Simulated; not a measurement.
C2H9Ga2N at 11 levels of theory: results, times and hardware

C2H9Ga2N has 14 atoms, and is taken here as neutral and with spin multiplicity 1. A run at the CCSD(T)/def2-SVP level (151 basis functions) finished in 46 s, on 4 threads of an Arm Neoverse V1.

Neighbour distances include: Ga–Ga 2.44 Å, Ga–N 2.17 Å, Ga–C 2.03 Å, C–N 1.48 Å. Single points, computed with an electronic-structure code. Hardware for each run: 4 threads of an Arm Neoverse V1.

Method     Basis                       Energy (hartree)  Correlation energy (hartree)  HOMO–LUMO gap (eV)  Dipole (D)  Wall time  Notes
BLYP-D4    def2-TZVPP (315 functions)  −3986.22791       –                             2.78                –           4.8 s
revPBE-D4  def2-TZVPP (315 functions)  −3985.85078       –                             2.91                –           4.8 s
B97M-V     def2-TZVPP (315 functions)  −3985.39952       –                             3.12                –           22 s
r²SCAN-D4  def2-TZVPP (315 functions)  −3986.04218       –                             3.26                4.31        12 s       also forces
HSE06-D4   def2-TZVPP (315 functions)  −3985.47127       –                             3.83                –           9.5 s
PBE0-D4    def2-TZVPP (315 functions)  −3985.48165       –                             4.58                –           9.5 s
ωB97X-V    def2-TZVPP (315 functions)  −3985.74905       –                             8.61                –           21 s
PBE-QIDH   def2-TZVPP (315 functions)  −3984.78007       –                             –                   –           17 s       21 frozen orbitals
MP2        def2-TZVPP (315 functions)  −3983.00593       −1.04113                      –                   –           11 s       21 frozen orbitals
RPA@PBE    def2-TZVPP (315 functions)  −3983.56178       −1.68764                      –                   –           14 s       21 frozen orbitals
CCSD(T)    def2-SVP (151 functions)    −3982.28433       −0.96518                      –                   –           46 s       21 frozen orbitals

At the same numerical settings on the same kind of machine, PBE-QIDH/def2-TZVPP took about 3.6 times as long as BLYP-D4/def2-TZVPP, MP2/def2-TZVPP about 2.3 times and RPA@PBE/def2-TZVPP about 2.9 times. No ratio to BLYP-D4/def2-TZVPP is drawn for r²SCAN-D4/def2-TZVPP or CCSD(T)/def2-SVP, since the runs differ in settings.

The CCSD(T)/def2-SVP run was launched with:
    dft run in.yaml --threads 4 --pin off --events-out ev --progress --plain --max-ram 10444MiB

Times are wall-clock times, each measured once on a host shared with other jobs, which makes it rough. The times of the program are those of a development build of December 2026. Unless noted, its times include a search for a lower state from other starts. The results hold for the settings shown, and need not be converged.
